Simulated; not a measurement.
# TiH4SeO3 at 2 levels of theory: results, times and hardware

TiH4SeO3 has 9 atoms, and is taken here with a charge of −1 and with spin multiplicity 2. A run at the PBE0-DH/cc-pVDZ level (132 basis functions) finished in 19 s, on 4 threads of an Arm Neoverse V2. Every run below took under a minute.

Neighbour distances: Ti–Se 2.46 Å, Ti–O 1.76 to 1.77 Å, Se–H 1.47 Å, O–H 0.96 Å. Single point, run with an electronic-structure code. Settings: def2-SVPD (176 functions); unrestricted; no search from other starts. PBE0 took 15 s on 2 threads of an AMD EPYC 7B13 (Zen 3). Result: energy −3478.04249 hartree.

Another geometry was used too. Neighbour distances: Ti–Se 2.45 Å, Ti–O 1.78 to 1.79 Å, Se–H 1.47 Å, O–H 0.96 Å. Single point, computed with an electronic-structure code. Settings: cc-pVDZ (132 functions); unrestricted. PBE0-DH (17 frozen orbitals) took 19 s on 4 threads of an Arm Neoverse V2. Result: energy −3478.41976 hartree.

The PBE0-DH/cc-pVDZ run was launched with `dft run in.yaml --threads 4 --pin off --events-out ev --progress --plain --max-ram 11315MiB`.

Each time is the wall time of a single run on a shared host, where other jobs can slow it. The program was a development build of December 2026, and later builds may differ in speed. Unless noted, its times include a search for a lower state from other starts. Results belong to these settings; their convergence is not shown here.
